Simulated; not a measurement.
# C4H5BBrN: results and run times by method

C4H5BBrN (SMILES NB1C=CC=C1Br) has 12 atoms, and is taken here as neutral and with spin multiplicity 1. A run at the CCSD(T)/def2-SVP level (141 basis functions) took 1.9 min, on 2 threads of an Intel Xeon at 2.5 GHz (Skylake/Cascade Lake). Every run below took under five minutes.

Neighbour distances include: C–Br 1.87 Å, C–C 1.34 to 1.49 Å, B–N 1.38 Å, B–C 1.58 to 1.59 Å. Single points, run with an electronic-structure code. Each one ran with 2 threads of an Intel Xeon at 2.5 GHz (Skylake/Cascade Lake).
- MP2 (def2-TZVPP, 304 functions; 15 frozen orbitals): 61 s; energy −2807.23599 hartree, correlation energy −1.20372 hartree
- CCSD(T) (def2-SVP, 141 functions; 15 frozen orbitals): 1.9 min; energy −2806.53151 hartree, correlation energy −1.07446 hartree

No cost ratio is given, since the runs differ in settings.

Another geometry was used too. Neighbour distances include: C–Br 1.90 Å, C–C 1.34 to 1.47 Å, B–N 1.37 Å, B–C 1.57 to 1.59 Å. Single point, run with an electronic-structure code. Settings: def2-SVP (141 functions); no search from other starts. r²SCAN-D4 took 9.5 s on 2 threads of an Intel Xeon at 2.5 GHz (Skylake/Cascade Lake). Result: energy −2808.57272 hartree, HOMO–LUMO gap 2.43 eV.

The CCSD(T)/def2-SVP run was launched with `dft run input.yaml --threads 2 --pin off --max-ram 5220MiB --events-out events.jsonl --progress --plain --runs-dir runs`.

Each time is the wall time of a single run on a shared host, where other jobs can slow it. The program was a development build of December 2026, and later builds may differ in speed. Unless noted, its times include a search for a lower state from other starts. Results belong to these settings; their convergence is not shown here.
